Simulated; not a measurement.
# NbO2F2 at 3 levels of theory: results, times and hardware

NbO2F2 has 5 atoms, and is taken here with a charge of −1 and with spin multiplicity 3, which need not be its ground state. A run at the PBE0-D4/def2-TZVPD level (200 basis functions) took 14 s, on 4 threads of an Arm Neoverse V1.

Neighbour distances: Nb–F 1.96 Å, Nb–O 1.76 Å. Single points, computed with an electronic-structure code. Settings: def2-TZVPD (200 functions); unrestricted; no search from other starts; core potential. Each run used 4 threads of an Arm Neoverse V1.

| Method | Energy (hartree) | Wall time | Notes |
| --- | --- | --- | --- |
| PBE-D4 | −407.16400 | 4.9 s | started from an earlier run |
| r²SCAN-D4 | −407.34521 | 23 s | started from an earlier run |
| PBE0-D4 | −407.09354 | 14 s |  |

No ratio to PBE-D4 is drawn for r²SCAN-D4 or PBE0-D4, because of different settings or a start from an earlier run. The highest filled level lies above zero in at least one run, where the extra charge is then held only by the finite basis.

The PBE0-D4 run was launched with `dft run in.yaml --threads 4 --pin off --events-out ev --progress --plain --max-ram 3916MiB`.

Times are wall-clock times, each measured once on a host shared with other jobs, which makes it rough. The times of the program are those of a development build of December 2026. The results hold for the settings shown, and need not be converged.
